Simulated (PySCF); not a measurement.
# Timings for GeSi2NH8F: KT3 and PBE0

GeSi2NH8F (SMILES [F][GeH2][N]([SiH3])[SiH3]) has 13 atoms, and is taken here as neutral and with spin multiplicity 1. An NMR calculation at the PBE0/pcSseg-1 level (163 basis functions) took 24 s in PySCF, on 1 thread of an Arm Neoverse N1.

Neighbour distances include: Ge–F 1.76 Å, Ge–N 1.81 Å, Si–N 1.75 Å, Ge–H 1.50 Å. NMR calculations with field gradients, computed with PySCF 2.14.0 (with in-house routines). Settings: density fitting. Hardware for each run: 1 thread of an Arm Neoverse N1.

| Method | Basis | Mean H shielding (ppm) | HOMO–LUMO gap (eV) | Wall time |
| --- | --- | --- | --- | --- |
| KT3 | 6-311G** (180 functions) | 26.91 | 5.54 | 48 s |
| PBE0 | pcSseg-1 (163 functions) | 26.59 | 7.72 | 24 s |

No cost ratio is given, since the runs differ in settings.

Each time is the wall time of a single run on a host shared with other jobs, which makes it rough. Results belong to these settings; their convergence is not shown here.
